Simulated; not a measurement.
# Timings for Li63O33: PBEsol and HSE06

The system is a supercell of composition Li63O33 with a charge of +3 per cell. A run at the HSE06 level (96 atoms, 1×1×1 shifted k mesh) took 37 s, on one NVIDIA GB200 GPU and 8 threads of an Arm Neoverse V2.

Cell: 96 atoms, edges of 9.160 Å, angles of 90°, 8.01 Å³ per atom. Single point with forces, populations and analysis of states, run with an electronic-structure code. Settings: plane waves to 420 eV with PAW; a 1×1×1 shifted k mesh; spin-polarised; symmetry off. HSE06 took 37 s on one NVIDIA GB200 GPU and 8 threads of an Arm Neoverse V2. Result: gap 0.38 eV, largest force 1.038 eV/Å, net moment 2.00 μB.

At one k point in this cell, the results of HSE06 may be off. The forces show that the atoms are well away from equilibrium.

Starting cell: 96 atoms, edges of 9.160 Å, angles of 90°, 8.01 Å³ per atom. Its atoms' positions may differ from those above. Relaxation of the atoms, run with an electronic-structure code. Further output: populations. Settings: plane waves to 420 eV with PAW; a 1×1×1 shifted k mesh; no spin polarisation; symmetry off. PBEsol took 1.9 min on 7 threads of an Arm Neoverse V2. Result: no gap.

The HSE06 run was launched with `dft run in.yaml --threads 8 --pin off --max-ram 118750MiB --runs-dir r --events-out ev --progress --plain --backend cuda --devices 0, --max-vram 170GiB`.

Times are wall-clock times, each measured once on a shared host, where other jobs can slow it. Other jobs may have used the GPU too. The times of the program are those of a development build of December 2026. With spin, its times can include a search for a lower state. Gaps lie between the cell's highest filled and lowest empty level on the k mesh. The 1×1×1 mesh is coarse, and a denser one would cost more. The results hold for the settings shown, and need not be converged.
